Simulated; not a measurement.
What LDA and CCSD(T) cost for C3H12InP

C3H12InP (SMILES C[P+](C)(C)[InH3-]) has 17 atoms, and is taken here as neutral and with spin multiplicity 1. A run at the CCSD(T)/def2-SVP level (146 basis functions) finished in 31 s, on 4 threads of an Arm Neoverse V2. Every run below took under a minute.

Neighbour distances: In–P 2.67 Å, C–P 1.82 Å, In–H 1.74 Å, C–H 1.09 Å. Single points, run with an electronic-structure code. Settings: core potential. Hardware for each run: 4 threads of an Arm Neoverse V2.

Method      Basis                       Energy (hartree)  Correlation energy (hartree)  HOMO–LUMO gap (eV)  Dipole (D)  Wall time  Notes
LDA         def2-TZVPP (353 functions)  −650.30827        –                             5.42                –           2.5 s
BLYP-D4     def2-TZVPP (353 functions)  −652.96511        –                             5.51                –           4.5 s
B97M-V      def2-TZVPP (353 functions)  −653.00674        –                             6.00                –           21 s
r²SCAN-D4   def2-TZVPP (353 functions)  −653.04856        –                             6.33                5.96        10 s       also forces
HSE06-D4    def2-TZVPP (353 functions)  −652.78812        –                             6.65                –           8.0 s
PBE0-D4     def2-TZVPP (353 functions)  −652.80625        –                             7.41                –           7.5 s
r²SCANh-D4  def2-TZVPP (353 functions)  −653.03022        –                             6.97                –           12 s
B2PLYP      def2-TZVPP (353 functions)  −652.60915        –                             –                   –           14 s       12 frozen orbitals
MP2         def2-TZVPP (353 functions)  −651.59839        −1.01362                      –                   –           10 s       12 frozen orbitals
RPA@PBE     def2-TZVPP (353 functions)  −652.21165        −1.69610                      –                   –           15 s       12 frozen orbitals
CCSD(T)     def2-SVP (146 functions)    −651.09932        −0.77792                      –                   –           31 s       12 frozen orbitals

On like hardware and at like settings, B2PLYP/def2-TZVPP took about 5.5 times as long as LDA/def2-TZVPP, MP2/def2-TZVPP about 3.9 times and RPA@PBE/def2-TZVPP about 5.9 times. No ratio to LDA/def2-TZVPP is drawn for r²SCAN-D4/def2-TZVPP or CCSD(T)/def2-SVP, since the runs differ in settings.

The CCSD(T)/def2-SVP run was launched with:
    dft run in.yaml --threads 4 --pin off --events-out ev --progress --plain --max-ram 11315MiB

Each time is the wall time of a single run on a host shared with other jobs, which makes it rough. The times of the program are those of a development build of December 2026. Unless noted, its times include a search for a lower state from other starts. The results hold for the settings shown, and need not be converged.
